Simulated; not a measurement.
# How long does HSE06 take for Mo23ReS48?

The system is a supercell of composition Mo23ReS48. A run at the HSE06 level (72 atoms, 1×1×1 shifted k mesh) needed 1.9 min, on one NVIDIA H100 GPU and 4 threads of an AMD EPYC 7R13 (Zen 3), building on an earlier run. Every run below took under five minutes.

Cell: 72 atoms, edges of 10.816, 10.816 and 12.083 Å, angles of 90°, 90° and 120°, 17.00 Å³ per atom. Single points with forces, computed with an electronic-structure code. Settings: spin-polarised; total moment held. Each one ran with one NVIDIA H100 GPU and 4 threads of an AMD EPYC 7R13 (Zen 3).

| Method | Basis | k mesh | Gap (eV) | Largest force (eV/Å) | Net moment (μB) | Wall time | Notes |
| --- | --- | --- | --- | --- | --- | --- | --- |
| PBE | PAW (an earlier set), 420 eV | 2×2×2 shifted | none | 0.752 | 1.00 | 42 s | started from an earlier run; also populations, field gradients and analysis of states |
| r²SCAN | PAW (an earlier set), 500 eV | 1×1×1 shifted | 0.30 | 0.310 | 1.00 | 18 s |  |
| HSE06 | PAW (an earlier set), 420 eV | 1×1×1 shifted | – | 0.678 | – | 1.9 min | started from an earlier run; also populations, field gradients and analysis of states |

No ratio to PBE is drawn for r²SCAN or HSE06, since the runs differ in settings. At one k point in this cell, the results of HSE06 may be off.

Times are wall-clock times, each measured once on a host shared with other jobs, which makes it rough. Other jobs may have used the GPU too. The program was a development build of December 2026, and later builds may differ in speed. With spin, its times can include a search for a lower state. Gaps lie between the cell's highest filled and lowest empty level on the k mesh. The results hold for the settings shown, and need not be converged.
